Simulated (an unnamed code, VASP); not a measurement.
# Ga15As15Te at 4 levels of theory: results, times and hardware

The system is a supercell of composition Ga15As15Te with a charge of −2 per cell.

Cell: 31 atoms, edges of 9.812 Å, angles of 109.5°, 23.46 Å³ per atom. Single points with forces, run with the unnamed code. Settings: a 1×1×1 shifted k mesh; no spin polarisation. Each one ran with one NVIDIA H100 GPU and 2 threads of an AMD EPYC 7R13 (Zen 3).
- LDA (plane waves to 420 eV with PAW (an earlier set)): 3.2 s; gap 1.40 eV, largest force 0.235 eV/Å
- PBE (plane waves to 550 eV with PAW (an earlier set)): 5.5 s; gap 1.52 eV, largest force 0.004 eV/Å
- r²SCAN (plane waves to 500 eV with PAW (an earlier set)): 3.2 s; gap 1.86 eV, largest force 0.402 eV/Å

No ratio to PBE is drawn for r²SCAN, since the runs differ in settings.

The cell is the same as above. Single points with forces and stress, computed with VASP 6.6.1. Settings: plane waves to 400 eV with PAW (As, Ga_d, Te); no spin polarisation. Each run used 1 MPI rank on an Intel Xeon.
- PBE (1×1×1 mesh): largest force 0.141 eV/Å
- HSE06 (1×1×1 shifted mesh; PRECFOCK = Fast; symmetry off): largest force 0.304 eV/Å

HSE06 includes a first step with PBE.

Each step of the HSE06 run was launched with `mpirun -np 1 vasp_std > vasp.out`.

Times are wall-clock times, each measured once on a shared host, where other jobs can slow it. Other jobs may have used the GPU too. The unnamed code was a development build of December 2026, and later builds may differ in speed. Gaps lie between the cell's highest filled and lowest empty level on the k mesh. The 1×1×1 mesh is coarse, and a denser one would cost more. The results hold for the settings shown, and need not be converged.
